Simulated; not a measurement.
# How long does r²SCAN take for CdTe?

The system is a crystal of composition CdTe. A relaxation of cell and atoms at the r²SCAN level (6 atoms, 3×3×4 k mesh) needed 74 s, on 1 thread of an Intel Xeon 6975P-C (Granite Rapids). Every run below took under ten minutes.

Starting cell: 6 atoms, space group P6/mmm, edges of 6.671, 6.671 and 5.382 Å, angles of 90°, 90° and 120°, 34.57 Å³ per atom. Relaxations of cell and atoms, run with an electronic-structure code. Settings: no spin polarisation.
- PBE (plane waves to 420 eV with PAW; 6×6×8 mesh): 4.9 min on 1 thread of an Arm Neoverse V2; relaxed volume 32.52 Å³/atom, no gap
- r²SCAN (plane waves to 500 eV with PAW; 3×3×4 mesh): 74 s on 1 thread of an Intel Xeon 6975P-C (Granite Rapids); relaxed volume 31.42 Å³/atom, no gap

No ratio is drawn from the two times, since the runs differ in hardware and settings.

The r²SCAN run was launched with `dft run input.yaml --threads 1 --pin off --max-ram 3072MiB --backend cpu --events-out ev --progress --plain --runs-dir out`.

Each time is the wall time of a single run on a host shared with other jobs, which makes it rough. The times of the program are those of a development build of December 2026. Results belong to these settings; their convergence is not shown here.
